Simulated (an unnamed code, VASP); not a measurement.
# CaZnI4: PBEsol and r²SCAN

The system is a crystal of composition CaZnI4. A relaxation of cell and atoms at the r²SCAN+rVV10 level (6 atoms, 4×4×4 k mesh) finished in 4.4 min in the unnamed code, on 2 threads of an AMD EPYC 7R13 (Zen 3).

Starting cell: 6 atoms, space group I222, edges of 6.798 Å, angles of 112.2°, 109.9° and 106.4°, 40.20 Å³ per atom. Relaxation of cell and atoms, run with the unnamed code. Further output: fields on a grid. Settings: plane waves to 500 eV with PAW; a 4×4×4 k mesh; no spin polarisation. r²SCAN+rVV10 took 4.4 min on 2 threads of an AMD EPYC 7R13 (Zen 3). Result: relaxed volume 38.41 Å³/atom, gap 3.50 eV.

Another cell: 12 atoms, edges of 13.761, 6.874 and 6.858 Å, angles of 113.8°, 113.8° and 101.1°, 40.99 Å³ per atom. Single point with forces, stress and fields on a grid, run with VASP 6.6.1. Settings: plane waves to 500 eV with PAW (Ca_sv, I, Zn); a 4×4×4 k mesh; no spin polarisation; PBEsol. Result: gap 3.21 eV, pressure 0.1 GPa, largest force 0.025 eV/Å.

The r²SCAN+rVV10 run was launched with `dft run input.yaml --threads 2 --pin off --max-ram 29491MiB --backend cpu --events-out ev --progress --plain --runs-dir out`.

Times are wall-clock times, each measured once on a shared host, where other jobs can slow it. The times of the unnamed code are those of a development build of December 2026. Gaps are read on the k mesh, which can miss the band edges. The results hold for the settings shown, and need not be converged.
